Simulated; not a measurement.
# Timings for C2H7GaMg: HF and r²SCAN

C2H7GaMg has 11 atoms, and is taken here as neutral and with spin multiplicity 1. A run at the r²SCAN-D4/def2-SVP level (113 basis functions) took 2.5 s, on 2 threads of an Intel Xeon at 2.7 GHz. Every run below took under ten seconds.

Neighbour distances: Mg–Ga 3.12 Å, C–C 1.32 Å, Mg–H 1.59 to 1.80 Å, C–H 1.08 Å. No bond of normal length joins C2H4, MgGaH2 and H, which come within 2.18 Å. Single points, run with an electronic-structure code. Each run used 2 threads of an Intel Xeon at 2.7 GHz.

| Method | Basis | Energy (hartree) | Wall time | Notes |
| --- | --- | --- | --- | --- |
| r²SCAN-D4 | def2-SVP (113 functions) | −2204.79313 | 2.5 s | no search from other starts |
| HF | STO-3G (44 functions) | −2176.60489 | 1.9 s |  |

No ratio is drawn from the two times, since the runs differ in settings.

The r²SCAN-D4/def2-SVP run was launched with `dft run input.yaml --threads 2 --pin off --max-ram 4350MiB --events-out events.jsonl --progress --plain --runs-dir runs`.

Times are wall-clock times, each measured once on a shared host, where other jobs can slow it. The program was a development build of December 2026, and later builds may differ in speed. Unless noted, its times include a search for a lower state from other starts. The results hold for the settings shown, and need not be converged.
